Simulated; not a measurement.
# The cost of calculations on TaN2H3ClF

TaN2H3ClF (SMILES [NH]=[Ta]([NH2])([F])[Cl]) has 8 atoms, and is taken here as neutral and with spin multiplicity 3, which need not be its ground state. A run at the B97/def2-TZVPP level (233 basis functions) finished in 3.3 min, on 4 threads of an Intel Xeon Platinum 8375C (Ice Lake).

Neighbour distances: Ta–Cl 2.32 Å, Ta–F 1.89 Å, Ta–N 1.76 to 1.96 Å, N–H 1.01 Å. Single points with forces, run with an electronic-structure code. Settings: core potential. Each run used 4 threads of an Intel Xeon Platinum 8375C (Ice Lake).

| Method | Basis | Energy (hartree) | Dipole (D) | Wall time | Notes |
| --- | --- | --- | --- | --- | --- |
| B97 | def2-TZVPP (233 functions) | −728.40898 | 3.72 | 3.3 min | unrestricted |
| ωB97X-V | def2-TZVP (188 functions) | −728.35364 | 4.26 | 2.6 min | restricted open-shell |

No ratio is drawn from the two times, since the runs differ in settings.

The B97/def2-TZVPP run was launched with `dft run in.yaml --threads 4 --pin off --events-out ev --progress --plain --max-ram 10444MiB`.

Each time is the wall time of a single run on a host shared with other jobs, which makes it rough. The times of the program are those of a development build of December 2026. Unless noted, its times include a search for a lower state from other starts. Results belong to these settings; their convergence is not shown here.
